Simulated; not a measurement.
How long does r²SCAN take for AlSiNH4Br?

AlSiNH4Br has 8 atoms, and is taken here as neutral and with spin multiplicity 2. A run at the r²SCAN-D4/def2-SVP level (102 basis functions) took 4.2 s, on 2 threads of an Arm Neoverse V1.

Neighbour distances include: Al–Br 2.28 Å, Al–Si 2.49 Å, Si–N 1.71 Å, Al–H 1.56 to 1.57 Å. Single points, run with an electronic-structure code. Settings: unrestricted. Each run used 2 threads of an Arm Neoverse V1.

Method     Basis                     Energy (hartree)  Wall time  Notes
r²SCAN-D4  def2-SVP (102 functions)  −3162.63644       4.2 s      no search from other starts
HF         STO-3G (45 functions)     −3125.36468       0.36 s

No ratio is drawn from the two times, since the runs differ in settings.

The r²SCAN-D4/def2-SVP run was launched with:
    dft run input.yaml --threads 2 --pin off --max-ram 4350MiB --events-out events.jsonl --progress --plain --runs-dir runs

Times are wall-clock times, each measured once on a host shared with other jobs, which makes it rough. The program was a development build of December 2026, and later builds may differ in speed. Unless noted, its times include a search for a lower state from other starts. Results belong to these settings; their convergence is not shown here.
